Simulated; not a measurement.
# The cost of calculations on ZnB32As32

The system is a supercell of composition ZnB32As32 with a charge of −1 per cell. A run at the HSE06 level (65 atoms, 1×1×1 shifted k mesh) finished in 33 s, on one NVIDIA GB200 GPU and 8 threads of an Arm Neoverse V2. Every run below took under a minute.

Cell: 65 atoms, edges of 9.536 Å, angles of 90°, 13.34 Å³ per atom. Single point with forces, populations and analysis of states, run with an electronic-structure code. Settings: plane waves to 420 eV with PAW; a 1×1×1 shifted k mesh; spin-polarised; symmetry off. HSE06 took 33 s on one NVIDIA GB200 GPU and 8 threads of an Arm Neoverse V2. Result: largest force 0.095 eV/Å.

At one k point in this cell, the results of HSE06 may be off.

Starting cell: 65 atoms, edges of 9.536 Å, angles of 90°, 13.34 Å³ per atom. Its atoms' positions may differ from those above. Relaxation of the atoms, run with an electronic-structure code. Further output: populations. Settings: plane waves to 420 eV with PAW; a 1×1×1 shifted k mesh; spin-polarised; symmetry off. PBEsol took 6.2 s on one NVIDIA GB200 GPU and 8 threads of an Arm Neoverse V2. Result: gap 0.11 eV, net moment 0.99 μB.

The HSE06 run was launched with `dft run in.yaml --threads 8 --pin off --max-ram 118750MiB --runs-dir r --events-out ev --progress --plain --backend cuda --devices 0, --max-vram 170GiB`.

Times are wall-clock times, each measured once on a host shared with other jobs, which makes it rough. Other jobs may have used the GPU too. The times of the program are those of a development build of December 2026. With spin, its times can include a search for a lower state. Gaps lie between the cell's highest filled and lowest empty level on the k mesh. Results belong to these settings; their convergence is not shown here.
